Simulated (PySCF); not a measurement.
# Timings for C5H6FN: OPBE and PBE0

C5H6FN (SMILES CC(F)=CCC#N) has 13 atoms, and is taken here as neutral and with spin multiplicity 1. A TDDFT calculation at the PBE0/def2-SVPD level (191 basis functions) finished in 23 s in PySCF, on 1 thread of an Arm Neoverse V1. Every run below took under a minute.

Neighbour distances: C–F 1.36 Å, C–N 1.14 Å, C–C 1.32 to 1.50 Å, C–H 1.08 to 1.10 Å. TDDFT calculations with polarisability, run with PySCF 2.14.0 (with in-house routines). Settings: def2-SVPD (191 functions); density fitting. Hardware for each run: 1 thread of an Arm Neoverse V1.
- OPBE (1 singlet): 33 s; lowest singlet excitation 6.24 eV, HOMO–LUMO gap 5.48 eV
- PBE0 (6 singlets and 2 triplets): 23 s; lowest singlet excitation 6.83 eV, HOMO–LUMO gap 7.66 eV

No ratio is drawn from the two times, since the runs differ in settings.

Times are wall-clock times, each measured once on a shared host, where other jobs can slow it. The results hold for the settings shown, and need not be converged.
